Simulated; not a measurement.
The cost of calculations on CH2P2

CH2P2 (SMILES P=C=P) has 5 atoms, and is taken here as neutral and with spin multiplicity 1. A run at the r²SCAN-D4/def2-SVP level (60 basis functions) took 2.2 s, on 1 thread of an Intel Xeon at 2.5 GHz (Skylake/Cascade Lake). Every run below took under ten seconds.

Neighbour distances: C–P 1.64 Å, P–H 1.41 Å. Single points, run with an electronic-structure code. Each one ran with 1 thread of an Intel Xeon at 2.5 GHz (Skylake/Cascade Lake).

Method     Basis                    Energy (hartree)  Wall time  Notes
r²SCAN-D4  def2-SVP (60 functions)  −721.61855        2.2 s      no search from other starts
HF         STO-3G (25 functions)    −712.26436        0.33 s

No ratio is drawn from the two times, since the runs differ in settings.

The r²SCAN-D4/def2-SVP run was launched with:
    dft run input.yaml --threads 1 --pin off --max-ram 2610MiB --events-out events.jsonl --progress --plain --runs-dir runs

Times are wall-clock times, each measured once on a shared host, where other jobs can slow it. The times of the program are those of a development build of December 2026. Unless noted, its times include a search for a lower state from other starts. Results belong to these settings; their convergence is not shown here.
